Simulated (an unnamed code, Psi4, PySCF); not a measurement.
# The cost of calculations on AlHOF

AlHOF (SMILES [O][AlH][F]) has 4 atoms, and is taken here as neutral and with spin multiplicity 2.

Neighbour distances: Al–F 1.64 Å, Al–O 1.73 Å, Al–H 1.56 Å. Single points, run with the unnamed code. Settings: STO-3G (20 functions); unrestricted. Each one ran with 1 thread of an Arm Neoverse V1.

| Method | Energy (hartree) | Correlation energy (hartree) | Wall time | Notes |
| --- | --- | --- | --- | --- |
| BLYP | −412.58850 | – | 2.6 s |  |
| PBE | −412.34033 | – | 2.6 s |  |
| r²SCAN | −412.59624 | – | 6.3 s |  |
| HF | −411.51502 | – | 0.20 s |  |
| B3LYP | −412.66269 | – | 2.3 s |  |
| HSE06 | −412.39536 | – | 3.3 s |  |
| ωB97M-V | −412.69337 | – | 33 s |  |
| B2PLYP | −412.33846 | – | 2.8 s | 7 frozen orbitals |
| MP2 | −411.57279 | −0.05777 | 0.20 s | 7 frozen orbitals |
| RPA@PBE | −411.65281 | −0.18535 | 3.3 s | 7 frozen orbitals |
| CCSD(T) | −411.59476 | −0.07974 | 0.34 s | 7 frozen orbitals |
| CCSDT | −411.59564 | −0.08062 | 1.3 s | 7 frozen orbitals |
| CCSDT(Q) | −411.59593 | −0.08092 | 1.8 s | 7 frozen orbitals |
| CCSDTQ | −411.59580 | −0.08079 | 86 s | 7 frozen orbitals |
| full CI | −411.59578 | – | 12 s | 7 frozen orbitals |

No ratio to PBE is drawn for the higher levels, because of different settings or searches for a lower state. CCSDTQ lies 1.04 millihartree below CCSD(T).

The geometry is the same as above. Single points, run with PySCF 2.14.0. Settings: STO-6G (20 functions); unrestricted. Each run used 1 thread of an Arm Neoverse V1.

| Method | Energy (hartree) | Correlation energy (hartree) | Dipole (D) | Notes |
| --- | --- | --- | --- | --- |
| PBE | −415.97111 | – | 0.52 |  |
| r²SCAN | −416.23576 | – | 0.55 |  |
| B3LYP | −416.29636 | – | 0.58 |  |
| B2PLYP | −415.96197 | – | – | 7 frozen orbitals |
| MP2 | −415.17795 | −0.05633 | – | 7 frozen orbitals |
| CISD | −415.19342 | −0.07180 | – | 7 frozen orbitals |
| CCSD(T) | −415.19936 | −0.07774 | – | 7 frozen orbitals |
| CCSDT | −415.20019 | −0.07858 | – | 7 frozen orbitals |

CCSDT lies 0.83 millihartree below CCSD(T).

The geometry is the same as above. Single points, run with Psi4 1.11. Settings: unrestricted.

| Method | Basis | Energy (hartree) | Correlation energy (hartree) | Dipole (D) | Notes |
| --- | --- | --- | --- | --- | --- |
| SOGGA11 | LANL2DZ (28 functions) | −177.63697 | – | 2.03 | core potential; Cartesian functions; also forces |
| ωB97X-V | def2-TZVPP (118 functions) | −418.11419 | – | 1.38 |  |
| DSD-PBEP86 | def2-TZVPP (118 functions) | −417.71018 | – | – | 7 frozen orbitals; density fitting for correlation |
| MP3 | def2-TZVPP (118 functions) | −417.48488 | −0.52289 | – | 7 frozen orbitals |

No ratio to SOGGA11/LANL2DZ is drawn for ωB97X-V/def2-TZVPP, DSD-PBEP86/def2-TZVPP or MP3/def2-TZVPP, since the runs differ in hardware and settings.

The MP3/def2-TZVPP run was launched with `python calc.py`.

Each time is the wall time of a single run on a host shared with other jobs, which makes it rough. The unnamed code was a development build of December 2026, and later builds may differ in speed. Unless noted, its times include a search for a lower state from other starts. Results belong to these settings; their convergence is not shown here.
